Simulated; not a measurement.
C3H8BNO3: results and run times by method

C3H8BNO3 (SMILES CN(C=O)CB(O)O) has 16 atoms, and is taken here as neutral and with spin multiplicity 1. A run at the CCSD(T)/def2-SVP level (152 basis functions) needed 50 s, on 4 threads of an Arm Neoverse V1. Every run below took under a minute.

Neighbour distances include: C–O 1.22 Å, C–N 1.34 to 1.46 Å, B–O 1.35 to 1.36 Å, B–C 1.60 Å. Single points, computed with an electronic-structure code. Hardware for each run: 4 threads of an Arm Neoverse V1.

Method   Basis                       Energy (hartree)  Correlation energy (hartree)  Wall time  Notes
MP2      def2-TZVPP (360 functions)  −423.80484        −1.51676                      10 s       8 frozen orbitals
CCSD(T)  def2-SVP (152 functions)    −423.10088        −1.30434                      50 s       8 frozen orbitals

No ratio is drawn from the two times, since the runs differ in settings.

Another geometry was used too. Neighbour distances include: C–O 1.22 Å, C–N 1.33 to 1.46 Å, B–O 1.34 to 1.35 Å, B–C 1.62 Å. Single point, computed with an electronic-structure code. Settings: def2-SVP (152 functions); no search from other starts. r²SCAN-D4 took 2.0 s on 4 threads of an Arm Neoverse V1. Result: energy −423.99629 hartree.

The CCSD(T)/def2-SVP run was launched with:
    dft run input.yaml --threads 4 --pin off --max-ram 7830MiB --events-out events.jsonl --progress --plain --runs-dir runs

Each time is the wall time of a single run on a shared host, where other jobs can slow it. The program was a development build of December 2026, and later builds may differ in speed. Unless noted, its times include a search for a lower state from other starts. The results hold for the settings shown, and need not be converged.
